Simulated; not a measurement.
# TiH2O2Br2 at 11 levels of theory: results, times and hardware

TiH2O2Br2 (SMILES [OH][Ti]([OH])([Br])[Br]) has 7 atoms, and is taken here as neutral and with spin multiplicity 1. A run at the CCSD(T)/def2-TZVPP level (250 basis functions) finished in 5.2 min, on 8 threads of an Arm Neoverse V2. Every run below took under ten minutes.

Neighbour distances: Ti–Br 2.36 Å, Ti–O 1.76 to 1.77 Å, O–H 0.96 Å. Single points, run with an electronic-structure code. Settings: def2-TZVPP (250 functions).

| Method | Energy (hartree) | Correlation energy (hartree) | HOMO–LUMO gap (eV) | Dipole (D) | Wall time | Hardware | Notes |
| --- | --- | --- | --- | --- | --- | --- | --- |
| LDA | −6139.56060 | – | 3.26 | – | 1.6 s | 8 threads, Arm Neoverse V2 |  |
| revPBE-D4 | −6149.19797 | – | 3.33 | – | 1.9 s | 8 threads, Arm Neoverse V2 |  |
| B97M-V | −6148.57982 | – | 3.74 | – | 8.5 s | 8 threads, Arm Neoverse V2 |  |
| r²SCAN-D4 | −6149.64683 | – | 3.68 | 3.29 | 5.0 s | 8 threads, Arm Neoverse V2 | also forces |
| HSE06-D4 | −6148.79908 | – | 4.65 | – | 3.8 s | 8 threads, Arm Neoverse V2 |  |
| LC-ωPBE | −6148.76378 | – | 10.11 | – | 2.6 s | 8 threads, Arm Neoverse V2 |  |
| PBE0-D4 | −6148.80494 | – | 5.42 | – | 3.3 s | 8 threads, Arm Neoverse V2 |  |
| B2PLYP | −6148.74149 | – | – | – | 6.0 s | 8 threads, Arm Neoverse V2 | 25 frozen orbitals |
| MP2 | −6145.91186 | −1.47327 | – | – | 7.0 s | 4 threads, Arm Neoverse V1 | 25 frozen orbitals |
| RPA@PBE | −6146.52164 | −2.20827 | – | – | 4.6 s | 8 threads, Arm Neoverse V2 | 25 frozen orbitals |
| CCSD(T) | −6145.97820 | −1.53961 | – | – | 5.2 min | 8 threads, Arm Neoverse V2 | 25 frozen orbitals |

With matching settings and hardware, B2PLYP took about 3.8 times as long as LDA, RPA@PBE about 2.9 times and CCSD(T) about 200 times. No ratio to LDA is drawn for r²SCAN-D4 or MP2, since the runs differ in hardware or settings. MP2 gives 96 % of the correlation energy of CCSD(T).

The CCSD(T) run was launched with `dft run in.yaml --threads 8 --pin off --events-out ev --progress --plain --max-ram 18278MiB`.

Each time is the wall time of a single run on a shared host, where other jobs can slow it. The program was a development build of December 2026, and later builds may differ in speed. Unless noted, its times include a search for a lower state from other starts. Results belong to these settings; their convergence is not shown here.
